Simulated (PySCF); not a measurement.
# NoCl2 at 2 levels of theory: results, times and hardware

NoCl2 has 3 atoms, and is taken here as neutral and with spin multiplicity 1. A run at the B3LYP level (123 basis functions) needed 6.4 s in PySCF, on 2 threads of an AMD EPYC 7R43 (Zen 3), building on an earlier run. Every run below took under a minute.

Neighbour distances: No–Cl 2.50 Å. Single points with forces, run with PySCF 2.14.0. Settings: No Stuttgart RSC 1997 with ECP60, Cl def2-SVP (123 functions); density fitting; started from an earlier run. Each one ran with 2 threads of an AMD EPYC 7R43 (Zen 3).

| Method | Energy (hartree) | HOMO–LUMO gap (eV) | Dipole (D) | Wall time |
| --- | --- | --- | --- | --- |
| r²SCAN | −1868.40686 | 2.96 | 6.30 | 10 s |
| B3LYP | −1868.84556 | 4.33 | 6.15 | 6.4 s |

No ratio is drawn from the two times, because of a start from an earlier run.

The B3LYP run was launched with `OMP_NUM_THREADS=2 python run.py`.

Times are wall-clock times, each measured once on a host shared with other jobs, which makes it rough. Results belong to these settings; their convergence is not shown here.
